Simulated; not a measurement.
# Timings for CH2OSSi: PBE, CCSD(T) and more

CH2OSSi has 6 atoms, and is taken here as neutral and with spin multiplicity 1. A run at the CCSD(T)/def2-TZVPP level (174 basis functions) needed 95 s, on 2 threads of an Arm Neoverse V2. Every run below took under five minutes.

Neighbour distances: C–S 1.56 Å, Si–C 1.74 Å, O–H 0.96 Å. No bond of normal length joins H2O and CSSi, which come within 2.91 Å. Single points, computed with an electronic-structure code. Settings: def2-TZVPP (174 functions). Each one ran with 2 threads of an Arm Neoverse V2.

| Method | Energy (hartree) | Correlation energy (hartree) | HOMO–LUMO gap (eV) | Wall time | Notes |
| --- | --- | --- | --- | --- | --- |
| PBE-D4 | −801.73457 | – | – | 3.4 s |  |
| r²SCAN-D4 | −802.05267 | – | – | 7.0 s |  |
| B3LYP-D4 | −802.21855 | – | – | 8.0 s |  |
| PBE0-D4 | −801.77956 | – | 1.42 | 8.0 s |  |
| ωB97M-V | −802.09303 | – | – | 21 s |  |
| CCSD(T) | −801.04109 | −0.74148 | – | 95 s | 12 frozen orbitals |

On like hardware and at like settings, r²SCAN-D4 took about 2.1 times as long as PBE-D4, ωB97M-V about 6.1 times and CCSD(T) about 28 times.

The CCSD(T) run was launched with `dft run in.yaml --threads 2 --pin off --events-out ev --progress --plain --max-ram 4352MiB`.

Each time is the wall time of a single run on a host shared with other jobs, which makes it rough. The program was a development build of December 2026, and later builds may differ in speed. Unless noted, its times include a search for a lower state from other starts. Results belong to these settings; their convergence is not shown here.
